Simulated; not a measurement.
# What PBE and CCSDT(Q) cost for BGeHO

BGeHO has 4 atoms, and is taken here as neutral and with spin multiplicity 3, which need not be its ground state. A run at the CCSDT(Q)/cc-pVTZ level (117 basis functions) took 65 s, on one NVIDIA H100 GPU and 2 threads of an AMD EPYC 7R13 (Zen 3). Every run below took under five minutes.

Neighbour distances: Ge–O 1.64 Å, B–Ge 2.02 Å, Ge–H 1.54 Å. Single points, computed with an electronic-structure code. Settings: cc-pVTZ (117 functions); unrestricted.

| Method | Energy (hartree) | Correlation energy (hartree) | Wall time | Hardware | Notes |
| --- | --- | --- | --- | --- | --- |
| PBE | −2177.12764 | – | 4.2 s | 1 × NVIDIA H100 + 2 threads, AMD EPYC 7R13 (Zen 3) |  |
| r²SCAN | −2177.49959 | – | 5.5 s | 1 × NVIDIA H100 + 2 threads, AMD EPYC 7R13 (Zen 3) |  |
| HF | −2175.39340 | – | 22 s | 1 thread, AMD EPYC 7R13 (Zen 3) |  |
| B3LYP | −2177.60259 | – | 3.4 s | 1 × NVIDIA H100 + 2 threads, AMD EPYC 7R13 (Zen 3) |  |
| PBE0 | −2177.17264 | – | 4.3 s | 1 × NVIDIA H100 + 2 threads, AMD EPYC 7R13 (Zen 3) |  |
| ωB97M-V | −2177.39720 | – | 9.0 s | 1 × NVIDIA H100 + 2 threads, AMD EPYC 7R13 (Zen 3) |  |
| B2PLYP | −2177.07050 | – | 7.0 s | 1 × NVIDIA H100 + 2 threads, AMD EPYC 7R13 (Zen 3) | 16 frozen orbitals |
| RPA@PBE | −2176.01961 | −0.69649 | 6.5 s | 1 × NVIDIA H100 + 2 threads, AMD EPYC 7R13 (Zen 3) | 16 frozen orbitals |
| CCSD(T) | −2175.82587 | −0.43245 | 25 s | 1 × NVIDIA H100 + 2 threads, AMD EPYC 7R13 (Zen 3) | 16 frozen orbitals |
| CCSDT(Q) | −2175.83074 | −0.43731 | 65 s | 1 × NVIDIA H100 + 2 threads, AMD EPYC 7R13 (Zen 3) | 16 frozen orbitals |

No ratio to PBE is drawn for the higher levels, because of searches for a lower state. CCSDT(Q) lies 4.87 millihartree below CCSD(T). The T1 diagnostic reaches 0.050, so coupled cluster is less dependable here than usual.

Another geometry was used too. Neighbour distances: Ge–O 1.67 Å, B–Ge 2.02 Å, Ge–H 1.47 Å. The geometry need not be a minimum. Single points, computed with an electronic-structure code. Settings: cc-pVDZ (60 functions). Each one ran with 1 thread of an Arm Neoverse V1.

| Method | Energy (hartree) | Correlation energy (hartree) | Wall time | Notes |
| --- | --- | --- | --- | --- |
| PBE | −2177.01938 | – | 4.4 s | unrestricted |
| MP2 | −2175.60045 | −0.32374 | 12 s | 16 frozen orbitals; restricted open-shell |

No ratio is drawn from the two times, since the runs differ in settings.

The CCSDT(Q)/cc-pVTZ run was launched with `dft run in.yaml --threads 2 --pin off --events-out ev --progress --plain --max-ram 24576MiB --backend cuda --devices 0, --max-vram 18GiB`.

Each time is the wall time of a single run on a host shared with other jobs, which makes it rough. Other jobs may have used the GPU too. The program was a development build of December 2026, and later builds may differ in speed. Unless noted, its times include a search for a lower state from other starts. Results belong to these settings; their convergence is not shown here.
